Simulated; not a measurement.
# What r²SCAN and CCSD(T) cost for C4H7BrF2

C4H7BrF2 (SMILES CC(F)(F)CCBr) has 14 atoms, and is taken here as neutral and with spin multiplicity 1. A run at the CCSD(T)/def2-SVP level (151 basis functions) needed 44 s, on 4 threads of an Arm Neoverse V2. Every run below took under a minute.

Neighbour distances: C–Br 1.97 Å, C–F 1.37 to 1.38 Å, C–C 1.51 to 1.52 Å, C–H 1.10 Å. Single points, computed with an electronic-structure code. Each one ran with 4 threads of an Arm Neoverse V2.

| Method | Basis | Energy (hartree) | Correlation energy (hartree) | Wall time | Notes |
| --- | --- | --- | --- | --- | --- |
| MP2 | def2-TZVPP (332 functions) | −2928.46189 | −1.45885 | 8.7 s | 15 frozen orbitals |
| CCSD(T) | def2-SVP (151 functions) | −2927.50877 | −1.24290 | 44 s | 15 frozen orbitals |

No ratio is drawn from the two times, since the runs differ in settings.

Another geometry was used too. Neighbour distances: C–Br 1.95 Å, C–F 1.37 Å, C–C 1.52 to 1.53 Å, C–H 1.09 Å. Single point, computed with an electronic-structure code. Settings: def2-SVP (151 functions); no search from other starts. r²SCAN-D4 took 1.8 s on 4 threads of an Arm Neoverse V2. Result: energy −2929.73041 hartree.

The CCSD(T)/def2-SVP run was launched with `dft run input.yaml --threads 4 --pin off --max-ram 7830MiB --events-out events.jsonl --progress --plain --runs-dir runs`.

Each time is the wall time of a single run on a host shared with other jobs, which makes it rough. The times of the program are those of a development build of December 2026. Unless noted, its times include a search for a lower state from other starts. Results belong to these settings; their convergence is not shown here.
